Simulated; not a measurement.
The cost of calculations on B4As4H14

B4As4H14 has 22 atoms, and is taken here with a charge of −1 and with spin multiplicity 2. A run at the PBE0-D4/def2-SVP level (254 basis functions) took 70 s, on 4 threads of an Intel Xeon 6975P-C (Granite Rapids). Every run below took under five minutes.

Neighbour distances: B–As 2.06 to 2.07 Å, As–H 1.51 Å, B–H 1.21 Å. Single points, computed with an electronic-structure code. Settings: def2-SVP (254 functions); unrestricted; no search from other starts. Hardware for each run: 4 threads of an Intel Xeon 6975P-C (Granite Rapids).

Method   Energy (hartree)  Wall time  Notes
PBE-D4   −9048.64478       17 s       started from an earlier run
B97M-V   −9048.55619       40 s       started from an earlier run
PBE0-D4  −9048.95319       70 s

No ratio to PBE-D4 is drawn for B97M-V or PBE0-D4, because of different settings or a start from an earlier run. The highest filled level lies above zero in at least one run, where the extra charge is then held only by the finite basis.

The PBE0-D4 run was launched with:
    dft run in.yaml --threads 4 --pin off --events-out ev --progress --plain --max-ram 6963MiB

Times are wall-clock times, each measured once on a shared host, where other jobs can slow it. The program was a development build of December 2026, and later builds may differ in speed. The results hold for the settings shown, and need not be converged.
